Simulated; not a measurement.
# How long does HSE06 take for LuTlS2?

The system is a crystal of composition LuTlS2. A run at the HSE06 level (4 atoms, 6×6×6 k mesh) finished in 4.2 min, on 4 threads of an Arm Neoverse V1. Every run below took under five minutes.

Cell: 4 atoms, space group R-3m, edges of 7.804 Å, angles of 28.9°, 24.58 Å³ per atom. Single points with forces, stress and bands on a path, computed with an electronic-structure code. Settings: no spin polarisation. Each one ran with 4 threads of an Arm Neoverse V1.

| Method | Basis | k mesh | Gap (eV) | Pressure (GPa) | Largest force (eV/Å) | Wall time | Notes |
| --- | --- | --- | --- | --- | --- | --- | --- |
| PBE | PAW, 420 eV | 8×8×8 | 1.16 | 2.0 | 0.057 | 5.0 s | also fields on a grid |
| r²SCAN | PAW, 500 eV | 8×8×8 | 1.42 | 1.0 | 0.014 | 9.7 s |  |
| HSE06 | PAW, 420 eV | 6×6×6 | 1.72 | 1.8 | 0.044 | 4.2 min |  |

No ratio to PBE is drawn for r²SCAN or HSE06, since the runs differ in settings.

Starting cell: 4 atoms, space group R-3m, edges of 7.836 Å, angles of 29°, 24.96 Å³ per atom. Relaxations of cell and atoms, computed with an electronic-structure code. Settings: no spin polarisation.

| Method | Basis | k mesh | Relaxed volume (Å³/atom) | Gap (eV) | Wall time | Hardware |
| --- | --- | --- | --- | --- | --- | --- |
| PBE | PAW, 420 eV | 9×9×9 | 25.51 | 1.31 | 40 s | 1 thread, Intel Xeon 6975P-C (Granite Rapids) |
| r²SCAN | PAW, 500 eV | 12×12×12 | 25.06 | 1.44 | 2.9 min | 1 thread, Intel Xeon Platinum 8488C (Sapphire Rapids) |

No cost ratio is given, since the runs differ in hardware and settings.

The HSE06 run was launched with `dft run input.yaml --threads 4 --pin off --max-ram 4608MiB --backend cpu --events-out ev --progress --plain --runs-dir out`.

Times are wall-clock times, each measured once on a host shared with other jobs, which makes it rough. The program was a development build of December 2026, and later builds may differ in speed. Gaps are read on the k mesh, which can miss the band edges. Results belong to these settings; their convergence is not shown here.
